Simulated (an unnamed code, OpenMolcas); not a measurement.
# C2H3Cl2Si at 16 levels of theory: results, times and hardware

C2H3Cl2Si (SMILES [CH]=C[SiH](Cl)Cl) has 8 atoms, and is taken here as neutral and with spin multiplicity 2. A run at the CCSD(T)/def2-TZVPP level (230 basis functions) took 18 min in the unnamed code, on 4 threads of an Arm Neoverse V2.

Neighbour distances include: Si–Cl 2.05 Å, Si–C 1.85 Å, C–C 1.30 Å, Si–H 1.47 Å. Single points, computed with the unnamed code. Settings: unrestricted. Each run used 4 threads of an Arm Neoverse V2.

| Method | Basis | Energy (hartree) | Correlation energy (hartree) | Dipole (D) | Wall time | Notes |
| --- | --- | --- | --- | --- | --- | --- |
| LDA | def2-TZVPP (230 functions) | −1283.11674 | – | – | 1.7 s |  |
| BLYP-D4 | def2-TZVPP (230 functions) | −1287.95840 | – | – | 3.0 s |  |
| B97M-V | def2-TZVPP (230 functions) | −1287.67641 | – | – | 15 s |  |
| r²SCAN-D4 | def2-TZVPP (230 functions) | −1287.85757 | – | 2.07 | 8.5 s | also forces |
| HSE06-D4 | def2-TZVPP (230 functions) | −1287.44460 | – | – | 7.5 s |  |
| PBE0-D4 | def2-TZVPP (230 functions) | −1287.47145 | – | – | 6.5 s |  |
| ωB97X-V | def2-TZVPP (230 functions) | −1287.77668 | – | – | 14 s |  |
| PBE-QIDH | def2-TZVPP (230 functions) | −1287.19809 | – | – | 7.5 s | 17 frozen orbitals |
| MP2 | def2-QZVPP (414 functions) | −1286.38838 | −0.83435 | – | 33 s | 17 frozen orbitals |
| RPA@PBE | def2-TZVPP (230 functions) | −1286.76386 | −1.31165 | – | 6.5 s | 17 frozen orbitals |
| CCSD(T) | def2-TZVPP (230 functions) | −1286.38603 | −0.86977 | – | 18 min | 17 frozen orbitals |

No ratio to LDA/def2-TZVPP is drawn for the higher levels, because of different settings or searches for a lower state. ⟨S²⟩ of the unrestricted determinant reaches 0.92, against 0.75 for a pure spin state.

Neighbour distances include: Si–Cl 2.05 Å, Si–C 1.85 Å, C–C 1.30 Å, Si–H 1.47 Å. Single points, run with OpenMolcas 26.06. Settings: def2-SVP (97 functions); unrestricted. Each one ran with 1 thread of an Intel Xeon 6975P-C (Granite Rapids).

| Method | Energy (hartree) | Dipole (D) | Notes |
| --- | --- | --- | --- |
| PBE | −1286.83644 | 1.93 | also forces |
| r²SCAN | −1287.34670 | 2.13 |  |
| HF | −1285.00615 | 2.42 | also forces |
| PBE0 | −1286.95454 | 2.16 | also forces |

On like hardware and at like settings, PBE0 took about as long as PBE. No ratio to PBE is drawn for r²SCAN, since the runs differ in settings. ⟨S²⟩ of the unrestricted determinant reaches 0.93, against 0.75 for a pure spin state.

Another geometry was used too. Neighbour distances include: Si–Cl 2.04 to 2.05 Å, Si–C 1.86 Å, C–C 1.30 Å, Si–H 1.48 Å. Single points, computed with the unnamed code. Settings: unrestricted.

| Method | Basis | Energy (hartree) | Correlation energy (hartree) | Dipole (D) | Wall time | Hardware | Notes |
| --- | --- | --- | --- | --- | --- | --- | --- |
| PBE-D4 | def2-TZVPP (230 functions) | −1287.36217 | – | 1.03 | 6.0 s | 2 threads, AMD EPYC 7R13 (Zen 3) | also forces |
| MP2 | def2-QZVPP (414 functions) | −1286.38957 | −0.83538 | – | 17 s | 1 × NVIDIA H100 + 2 threads, AMD EPYC 7R13 (Zen 3) | 17 frozen orbitals |
| CCSD(T) | def2-TZVPP (230 functions) | −1286.38736 | −0.87090 | – | 12 s | 1 × NVIDIA H100 + 2 threads, AMD EPYC 7R13 (Zen 3) | 17 frozen orbitals |

No ratio to PBE-D4/def2-TZVPP is drawn for MP2/def2-QZVPP or CCSD(T)/def2-TZVPP, since the runs differ in hardware and settings. ⟨S²⟩ of the unrestricted determinant reaches 0.92, against 0.75 for a pure spin state. A busy host probably lengthened the runs of MP2/def2-QZVPP and CCSD(T)/def2-TZVPP.

Neighbour distances at the start include: Si–Cl 2.01 to 2.02 Å, Si–C 1.90 Å, C–C 1.29 Å, Si–H 1.46 Å. Geometry optimisation, computed with the unnamed code. Settings: def2-TZVP (191 functions); unrestricted. PBE0-D4 took 32 s on one NVIDIA H100 GPU and 2 threads of an AMD EPYC 7R13 (Zen 3). Result: energy −1287.46923 hartree, dipole 2.24 D.

The CCSD(T)/def2-TZVPP (CPU) run was launched with `dft run in.yaml --threads 4 --pin off --events-out ev --progress --plain --max-ram 10444MiB`.

Each time is the wall time of a single run on a shared host, where other jobs can slow it. Other jobs may have used the GPU too. The times of the unnamed code are those of a development build of December 2026. Unless noted, its times include a search for a lower state from other starts. Results belong to these settings; their convergence is not shown here.
